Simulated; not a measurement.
# Timings for C3H5FO2Se: HF and r²SCAN

C3H5FO2Se (SMILES FC1OC[Se]CO1) has 12 atoms, and is taken here as neutral and with spin multiplicity 1. A run at the r²SCAN-D4/def2-SVP level (141 basis functions) finished in 3.6 s, on 2 threads of an Intel Xeon at 2.7 GHz. Every run below took under ten seconds.

Neighbour distances: C–Se 1.99 Å, C–F 1.34 Å, C–O 1.38 to 1.39 Å, C–H 1.09 to 1.12 Å. Single points, run with an electronic-structure code. Hardware for each run: 2 threads of an Intel Xeon at 2.7 GHz.

| Method | Basis | Energy (hartree) | HOMO–LUMO gap (eV) | Wall time | Notes |
| --- | --- | --- | --- | --- | --- |
| r²SCAN-D4 | def2-SVP (141 functions) | −2768.38808 | 4.92 | 3.6 s | no search from other starts |
| HF | STO-3G (53 functions) | −2734.41822 | – | 0.75 s |  |

No cost ratio is given, since the runs differ in settings.

The r²SCAN-D4/def2-SVP run was launched with `dft run input.yaml --threads 2 --pin off --max-ram 5220MiB --events-out events.jsonl --progress --plain --runs-dir runs`.

Each time is the wall time of a single run on a host shared with other jobs, which makes it rough. The times of the program are those of a development build of December 2026. Unless noted, its times include a search for a lower state from other starts. Results belong to these settings; their convergence is not shown here.
